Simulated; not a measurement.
The cost of calculations on Cu3F4

Cu3F4 has 7 atoms, and is taken here with a charge of −1 and with spin multiplicity 1. A run at the MP2/def2-TZVPD level (304 basis functions) needed 11 s, on 4 threads of an Arm Neoverse V2, building on an earlier run.

Neighbour distances: Cu–F 1.78 to 1.86 Å. Single points, computed with an electronic-structure code. Settings: def2-TZVPD (304 functions); no search from other starts; started from an earlier run. Each run used 4 threads of an Arm Neoverse V2.

Method        Energy (hartree)  Correlation energy (hartree)  HOMO–LUMO gap (eV)  Wall time  Notes
PBE-D4        −5320.33041       –                             2.28                4.7 s      also forces
revPBE-D4     −5320.99446       –                             2.27                4.1 s
r²SCAN-D4     −5321.22673       –                             2.77                8.0 s
CAM-B3LYP-D4  −5321.67129       –                             7.16                12 s
PBE0-D4       −5320.30067       –                             4.78                12 s
MP2           −5317.36664       −2.39129                      –                   11 s       31 frozen orbitals

No ratio to PBE-D4 is drawn for the higher levels, since the runs differ in settings.

The MP2 run was launched with:
    dft run in.yaml --threads 4 --pin off --events-out ev --progress --plain --max-ram 4787MiB

Times are wall-clock times, each measured once on a shared host, where other jobs can slow it. The times of the program are those of a development build of December 2026. Results belong to these settings; their convergence is not shown here.
